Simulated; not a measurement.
# Be2I2: results and run times by method

Be2I2 has 4 atoms, and is taken here as neutral and with spin multiplicity 1. A run at the PBE0-D4/def2-TZVP level (138 basis functions) needed 2.4 s, on 4 threads of an Arm Neoverse N1, building on an earlier run.

Neighbour distances: Be–I 2.11 to 2.39 Å. Single points, computed with an electronic-structure code. Settings: def2-TZVP (138 functions); no search from other starts; core potential; started from an earlier run. Hardware for each run: 4 threads of an Arm Neoverse N1.
- PBE-D4: 1.7 s; energy −624.82580 hartree, HOMO–LUMO gap 0.81 eV
- r²SCAN-D4: 3.9 s; energy −625.11971 hartree, HOMO–LUMO gap 1.03 eV
- PBE0-D4: 2.4 s; energy −624.88825 hartree, HOMO–LUMO gap 2.22 eV

No ratio to PBE-D4 is drawn for r²SCAN-D4 or PBE0-D4, because of a start from an earlier run.

The PBE0-D4 run was launched with `dft run in.yaml --threads 4 --pin off --events-out ev --progress --plain --max-ram 3916MiB`.

Each time is the wall time of a single run on a shared host, where other jobs can slow it. The times of the program are those of a development build of December 2026. The results hold for the settings shown, and need not be converged.
